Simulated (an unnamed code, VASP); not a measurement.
# Timings for NaF: PBE, G₀W₀@PBE and more

The system is a crystal of composition NaF. A run at the G₀W₀@PBE level (4 atoms, 6×6×2 k mesh) finished in 4.4 min in the unnamed code, on 2 threads of an Arm Neoverse V1.

Cell: 4 atoms, space group P6_3/mmc, edges of 3.178, 3.178 and 5.568 Å, angles of 90°, 90° and 120°, 12.17 Å³ per atom. Single points, run with the unnamed code. Settings: no spin polarisation.

| Method | Basis | k mesh | Gap (eV) | Pressure (GPa) | Correlation energy (eV/atom) | Wall time | Hardware | Notes |
| --- | --- | --- | --- | --- | --- | --- | --- | --- |
| PBE | PAW, 420 eV | 12×12×6 | 6.36 | 3.6 | – | 2.2 s | 2 threads, Arm Neoverse V1 | also forces, stress and bands on a path |
| r²SCAN | PAW, 500 eV | 9×9×4 | 7.18 | 0.0 | – | 2.8 s | 2 threads, Arm Neoverse V1 | also forces and stress |
| HSE06 | PAW, 420 eV | 6×6×2 | 8.53 | 1.5 | – | 9.8 s | 4 threads, Arm Neoverse N1 | also forces and stress |
| HSE06 | PAW, 420 eV | 6×6×4 | 8.53 | 1.5 | – | 74 s | 4 threads, AMD EPYC (Zen 3) | also forces, stress and bands on a path |
| RPA@PBE | norm-conserving potentials, 1320 eV | 6×6×2 | – | – | −11.228 | 12 min | 1 × NVIDIA H100 + 2 threads, AMD EPYC 7R13 (Zen 3) | response to 316 eV, extrapolated; also fields on a grid |
| G₀W₀@HSE06 | PAW, 420 eV | 6×6×2 | 11.51 | – | – | 2.4 min | 2 threads, Arm Neoverse V1 | 183 empty bands; screening to 140 eV; contour deformation |
| G₀W₀@LDA | PAW, 420 eV | 6×6×2 | 10.45 | – | – | 62 s | 2 threads, Arm Neoverse V1 | 183 empty bands; screening to 140 eV; contour deformation |
| G₀W₀@PBE | PAW, 420 eV | 6×6×2 | 10.64 | – | – | 4.4 min | 2 threads, Arm Neoverse V1 | 336 empty bands; screening to 210 eV; contour deformation |

No ratio to PBE is drawn for the higher levels, since the runs differ in hardware or settings. The 11.51 eV of G₀W₀@HSE06 is a quasiparticle gap; its starting point has 8.53 eV.

Starting cell: 4 atoms, space group P6_3/mmc, edges of 3.942, 3.942 and 4.656 Å, angles of 90°, 90° and 120°, 15.66 Å³ per atom. Relaxations of cell and atoms, run with VASP 6.6.1. Settings: plane waves to 600 eV with PAW (F, Na_pv); a 6×6×6 k mesh; no spin polarisation.

| Method | Relaxed volume (Å³/atom) | Gap (eV) |
| --- | --- | --- |
| LDA | 13.83 | 5.57 |
| r²SCAN | 14.52 | 6.40 |

The cell relaxes to 14.52 Å³ per atom with r²SCAN, against 13.83 with LDA.

Starting cell: 4 atoms, space group P6_3/mmc, edges of 3.868, 3.868 and 4.551 Å, angles of 90°, 90° and 120°, 14.74 Å³ per atom. Relaxation of cell and atoms, computed with the unnamed code. Further output: fields on a grid. Settings: plane waves to 420 eV with PAW; a 6×6×4 k mesh; no spin polarisation. HSE06 took 2.6 min on 2 threads of an Arm Neoverse N1. Result: relaxed volume 15.10 Å³/atom, gap 7.66 eV.

The G₀W₀@PBE run was launched with `dft run input.yaml --threads 2 --pin off --max-ram 3686MiB --backend cpu --events-out ev --progress --plain --runs-dir out`.

Times are wall-clock times, each measured once on a shared host, where other jobs can slow it. Other jobs may have used the GPU too. The unnamed code was a development build of December 2026, and later builds may differ in speed. Gaps are read on the k mesh, which can miss the band edges. The results hold for the settings shown, and need not be converged.
